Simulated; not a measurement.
# CuIn2: results and run times by method

The system is a crystal of composition CuIn2. A relaxation of cell and atoms at the r²SCAN level (3 atoms, 14×14×8 k mesh) took 3.5 min, on 1 thread of an Arm Neoverse V1.

Starting cell: 3 atoms, space group P4/mmm, edges of 3.156, 3.156 and 6.166 Å, angles of 90°, 20.48 Å³ per atom. Relaxation of cell and atoms, run with an electronic-structure code. Settings: plane waves to 500 eV with PAW; a 14×14×8 k mesh; no spin polarisation. r²SCAN took 3.5 min on 1 thread of an Arm Neoverse V1. Result: relaxed volume 20.34 Å³/atom, no gap.

Starting cell: 3 atoms, space group P4/mmm, edges of 3.092, 3.092 and 5.908 Å, angles of 90°, 18.83 Å³ per atom. Relaxation of cell and atoms, run with an electronic-structure code. Settings: plane waves to 420 eV with PAW; a 6×6×4 k mesh; no spin polarisation. PBE took 20 s on 1 thread of an AMD EPYC (Zen 3). Result: relaxed volume 21.28 Å³/atom, no gap.

The r²SCAN run was launched with `dft run input.yaml --threads 1 --pin off --max-ram 2560MiB --backend cpu --events-out ev --progress --plain --runs-dir out`.

Times are wall-clock times, each measured once on a host shared with other jobs, which makes it rough. The program was a development build of December 2026, and later builds may differ in speed. Results belong to these settings; their convergence is not shown here.
